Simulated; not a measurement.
# LaSe: results and run times by method

The system is a crystal of composition LaSe. A run at the r²SCAN50 level (2 atoms, 6×6×6 k mesh) took 87 s, on 4 threads of an Intel Xeon Platinum 8259CL (Cascade Lake). Every run below took under five minutes.

Cell: 2 atoms, space group F-43m, edges of 4.797 Å, angles of 60°, 39.03 Å³ per atom. Single points with forces and stress, run with an electronic-structure code. Settings: a 6×6×6 k mesh; no spin polarisation. Each one ran with 4 threads of an Intel Xeon Platinum 8259CL (Cascade Lake).
- PBE (plane waves to 420 eV with PAW): 1.0 s; no gap, pressure 0.0 GPa
- r²SCAN50 (plane waves to 500 eV with PAW; also DOS and populations): 87 s; no gap, pressure −0.9 GPa

No cost ratio is given, since the runs differ in settings.

The r²SCAN50 run was launched with `dft run input.yaml --threads 4 --pin off --max-ram 6144MiB --backend cpu --events-out ev --progress --plain --runs-dir out`.

Times are wall-clock times, each measured once on a host shared with other jobs, which makes it rough. The times of the program are those of a development build of December 2026. Results belong to these settings; their convergence is not shown here.
